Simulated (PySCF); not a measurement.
# Timings for C5H10N2OSi: CAM-B3LYP and PBE0

C5H10N2OSi (SMILES N#C[SiH](O)N1CCCC1) has 19 atoms, and is taken here as neutral and with spin multiplicity 1. An NMR calculation at the PBE0/pcSseg-1 level (210 basis functions) finished in 1.8 min in PySCF, on 1 thread of an Intel Xeon at 2.5 GHz. Every run below took under five minutes.

Neighbour distances include: Si–O 1.66 Å, Si–N 1.71 Å, Si–C 1.87 Å, C–N 1.16 to 1.47 Å. NMR calculations, computed with PySCF 2.14.0 (with in-house routines). Settings: pcSseg-1 (210 functions); density fitting. Hardware for each run: 1 thread of an Intel Xeon at 2.5 GHz.
- CAM-B3LYP: 2.4 min; mean C shielding 125.1 ppm, mean H shielding 28.75 ppm, HOMO–LUMO gap 8.90 eV
- PBE0 (also field gradients): 1.8 min; mean C shielding 127.1 ppm, mean H shielding 28.64 ppm, HOMO–LUMO gap 6.43 eV

No cost ratio is given, since the runs differ in settings.

Each time is the wall time of a single run on a shared host, where other jobs can slow it. The results hold for the settings shown, and need not be converged.
